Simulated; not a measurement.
# How long does r²SCAN take for HfZn3?

The system is a crystal of composition HfZn3. A relaxation of cell and atoms at the r²SCAN level (8 atoms, 9×9×10 k mesh) finished in 8.3 min, on 1 thread of an Intel Xeon Platinum 8259CL (Cascade Lake). Every run below took under ten minutes.

Starting cell: 8 atoms, space group P6_3/mmc, edges of 5.857, 5.857 and 4.352 Å, angles of 90°, 90° and 120°, 16.16 Å³ per atom. Relaxations of cell and atoms, computed with an electronic-structure code. Settings: no spin polarisation. Each run used 1 thread of an Intel Xeon Platinum 8259CL (Cascade Lake).

| Method | Basis | k mesh | Relaxed volume (Å³/atom) | Gap (eV) | Wall time |
| --- | --- | --- | --- | --- | --- |
| PBE-D3(BJ) | PAW, 420 eV | 6×6×10 | 15.48 | none | 2.6 min |
| r²SCAN | PAW, 500 eV | 9×9×10 | 15.65 | none | 8.3 min |

No cost ratio is given, since the runs differ in settings.

The r²SCAN run was launched with `dft run input.yaml --threads 1 --pin off --max-ram 2560MiB --backend cpu --events-out ev --progress --plain --runs-dir out`.

Each time is the wall time of a single run on a shared host, where other jobs can slow it. The times of the program are those of a development build of December 2026. The results hold for the settings shown, and need not be converged.
